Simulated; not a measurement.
What HF and r²SCAN cost for C6H5O2S

C6H5O2S (SMILES C#C[c+]1cc1S(C)(=O)=O) has 14 atoms, and is taken here with a charge of +1 and with spin multiplicity 1. A run at the r²SCAN-D4/def2-SVP level (155 basis functions) finished in 2.4 s, on 4 threads of an Arm Neoverse V1. Every run below took under ten seconds.

Neighbour distances: S–O 1.41 to 1.43 Å, C–S 1.78 to 1.85 Å, C–C 1.21 to 1.42 Å, C–H 1.06 to 1.09 Å. Single points, run with an electronic-structure code. Each one ran with 4 threads of an Arm Neoverse V1.

Method     Basis                     Energy (hartree)  Wall time  Notes
r²SCAN-D4  def2-SVP (155 functions)  −779.10605        2.4 s      no search from other starts
HF         STO-3G (54 functions)     −767.38745        0.26 s

No ratio is drawn from the two times, since the runs differ in settings.

The r²SCAN-D4/def2-SVP run was launched with:
    dft run input.yaml --threads 4 --pin off --max-ram 7830MiB --events-out events.jsonl --progress --plain --runs-dir runs

Times are wall-clock times, each measured once on a host shared with other jobs, which makes it rough. The program was a development build of December 2026, and later builds may differ in speed. Unless noted, its times include a search for a lower state from other starts. Results belong to these settings; their convergence is not shown here.
